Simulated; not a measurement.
Timings for C6H14GeN2: PBE, PBE0 and more

C6H14GeN2 has 23 atoms, and is taken here as neutral and with spin multiplicity 3, which need not be its ground state. A run at the PBE0-D4/def2-TZVP level (380 basis functions) needed 48 s, on 4 threads of an Arm Neoverse V2. Every run below took under a minute.

Neighbour distances include: Ge–N 1.84 Å, Ge–C 1.95 Å, C–N 1.45 Å, C–C 1.34 Å. Single points, computed with an electronic-structure code. Settings: def2-TZVP (380 functions); unrestricted; no search from other starts. Each run used 4 threads of an Arm Neoverse V2.

Method     Energy (hartree)  Wall time  Notes
PBE-D4     −2422.75909       21 s       started from an earlier run
r²SCAN-D4  −2423.30896       31 s       started from an earlier run
PBE0-D4    −2422.85004       48 s

No ratio to PBE-D4 is drawn for r²SCAN-D4 or PBE0-D4, because of different settings or a start from an earlier run.

The PBE0-D4 run was launched with:
    dft run in.yaml --threads 4 --pin off --events-out ev --progress --plain --max-ram 6963MiB

Times are wall-clock times, each measured once on a shared host, where other jobs can slow it. The times of the program are those of a development build of December 2026. The results hold for the settings shown, and need not be converged.
